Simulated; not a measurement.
# The cost of calculations on C2H3GaZn

C2H3GaZn has 7 atoms, and is taken here as neutral and with spin multiplicity 1. A run at the CCSD(T)/def2-SVP level (106 basis functions) finished in 27 s, on 2 threads of an Intel Xeon at 2.5 GHz (Skylake/Cascade Lake). Every run below took under a minute.

Neighbour distances include: Zn–Ga 2.71 Å, Ga–C 2.01 to 2.42 Å, Zn–C 2.03 Å, C–C 1.34 Å. Single points, computed with an electronic-structure code. Each run used 2 threads of an Intel Xeon at 2.5 GHz (Skylake/Cascade Lake).
- PBE0 (def2-TZVPD, 206 functions; also forces): 17 s; energy −3781.62983 hartree, HOMO–LUMO gap 4.76 eV, dipole 1.51 D
- MP2 (def2-TZVPP, 216 functions; 16 frozen orbitals): 20 s; energy −3779.86290 hartree, correlation energy −1.37822 hartree
- CCSD(T) (def2-SVP, 106 functions; 16 frozen orbitals): 27 s; energy −3778.77166 hartree, correlation energy −0.86549 hartree

No ratio to PBE0/def2-TZVPD is drawn for MP2/def2-TZVPP or CCSD(T)/def2-SVP, since the runs differ in settings.

The CCSD(T)/def2-SVP run was launched with `dft run input.yaml --threads 2 --pin off --max-ram 4350MiB --events-out events.jsonl --progress --plain --runs-dir runs`.

Times are wall-clock times, each measured once on a shared host, where other jobs can slow it. The times of the program are those of a development build of December 2026. Unless noted, its times include a search for a lower state from other starts. The results hold for the settings shown, and need not be converged.
